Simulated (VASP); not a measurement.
# What PBE and HSE06 cost for Ca3AgC

The system is a crystal of composition Ca3AgC. A run at the HSE06 level (5 atoms, 2×2×2 k mesh) needed 4.2 min in VASP, with 1 MPI rank on an Intel Xeon Platinum 8488C (Sapphire Rapids).

Cell: 5 atoms, space group Pm-3m, edges of 4.743 Å, angles of 90°, 21.34 Å³ per atom. Single points, run with VASP 6.6.1. Settings: no spin polarisation.

| Method | Basis | k mesh | Gap (eV) | Pressure (GPa) | Wall time | Hardware | Notes |
| --- | --- | --- | --- | --- | --- | --- | --- |
| PBE | PAW (Ag, C, Ca_sv), 600 eV | 7×7×7 | none | 11.2 | 2.5 min | 1 MPI rank, AMD EPYC (Zen 3) | also fields on a grid |
| HSE06 | PAW (Ag, C, Ca_sv), 520 eV | 2×2×2 | none | 12.6 | 4.2 min | 1 MPI rank, Intel Xeon Platinum 8488C (Sapphire Rapids) |  |

No cost ratio is given, since the runs differ in hardware and settings. The time of HSE06 includes a first step with PBE, which took 13 s. A busy host probably lengthened the run of HSE06.

Each step of the HSE06 run was launched with `mpirun -np 1 vasp_std > vasp.out`.

Times are wall-clock times, each measured once on a shared host, where other jobs can slow it. The 2×2×2 mesh is coarse, and a denser one would cost more. Results belong to these settings; their convergence is not shown here.
